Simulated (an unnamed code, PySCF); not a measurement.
# What r²SCAN cost for C6H10B2

C6H10B2 (SMILES BC#CC=C(C)CB) has 18 atoms, and is taken here as neutral and with spin multiplicity 1.

Neighbour distances: C–C 1.22 to 1.49 Å, B–C 1.49 to 1.57 Å, C–H 1.08 to 1.10 Å, B–H 1.17 Å. Single points, run with the unnamed code. Hardware for each run: 4 threads of an Arm Neoverse V2.
- r²SCAN-D4 (def2-SVP, 162 functions; no search from other starts): 1.8 s; energy −283.85265 hartree
- HF (STO-3G, 50 functions): 0.20 s; energy −278.88338 hartree

No cost ratio is given, since the runs differ in settings.

Neighbour distances: C–C 1.22 to 1.49 Å, B–C 1.49 to 1.57 Å, C–H 1.08 to 1.10 Å, B–H 1.17 Å. NMR calculation with field gradients and a triplet excitation, computed with PySCF 2.14.0 (with in-house routines). Settings: pcSseg-1 (186 functions); density fitting; PBE0. Result: mean C shielding 79.8 ppm, mean H shielding 26.89 ppm, HOMO–LUMO gap 4.82 eV.

The r²SCAN-D4/def2-SVP run was launched with `dft run input.yaml --threads 4 --pin off --max-ram 7830MiB --events-out events.jsonl --progress --plain --runs-dir runs`.

Each time is the wall time of a single run on a shared host, where other jobs can slow it. The times of the unnamed code are those of a development build of December 2026. Unless noted, its times include a search for a lower state from other starts. Results belong to these settings; their convergence is not shown here.
